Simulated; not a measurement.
# C5H6F2O2 at 3 levels of theory: results, times and hardware

C5H6F2O2 (SMILES O=C1COCC1C(F)F) has 15 atoms, and is taken here as neutral and with spin multiplicity 1. A run at the CCSD(T)/def2-SVP level (156 basis functions) took 3.6 min, on 2 threads of an Intel Xeon at 2.5 GHz (Skylake/Cascade Lake).

Neighbour distances: C–F 1.36 Å, C–O 1.20 to 1.42 Å, C–C 1.51 to 1.54 Å, C–H 1.10 to 1.11 Å. Single points, computed with an electronic-structure code. Each run used 2 threads of an Intel Xeon at 2.5 GHz (Skylake/Cascade Lake).
- MP2 (def2-TZVPP, 363 functions; 9 frozen orbitals): 57 s; energy −543.40806 hartree, correlation energy −1.76256 hartree
- CCSD(T) (def2-SVP, 156 functions; 9 frozen orbitals): 3.6 min; energy −542.48097 hartree, correlation energy −1.48196 hartree

No ratio is drawn from the two times, since the runs differ in settings.

Another geometry was used too. Neighbour distances: C–F 1.35 Å, C–O 1.20 to 1.41 Å, C–C 1.51 to 1.53 Å, C–H 1.09 to 1.10 Å. Single point, run with an electronic-structure code. Settings: def2-SVP (156 functions); no search from other starts. r²SCAN-D4 took 9.1 s on 2 threads of an Intel Xeon at 2.5 GHz (Skylake/Cascade Lake). Result: energy −543.57704 hartree, HOMO–LUMO gap 4.23 eV.

The CCSD(T)/def2-SVP run was launched with `dft run input.yaml --threads 2 --pin off --max-ram 5220MiB --events-out events.jsonl --progress --plain --runs-dir runs`.

Times are wall-clock times, each measured once on a host shared with other jobs, which makes it rough. The program was a development build of December 2026, and later builds may differ in speed. Unless noted, its times include a search for a lower state from other starts. The results hold for the settings shown, and need not be converged.
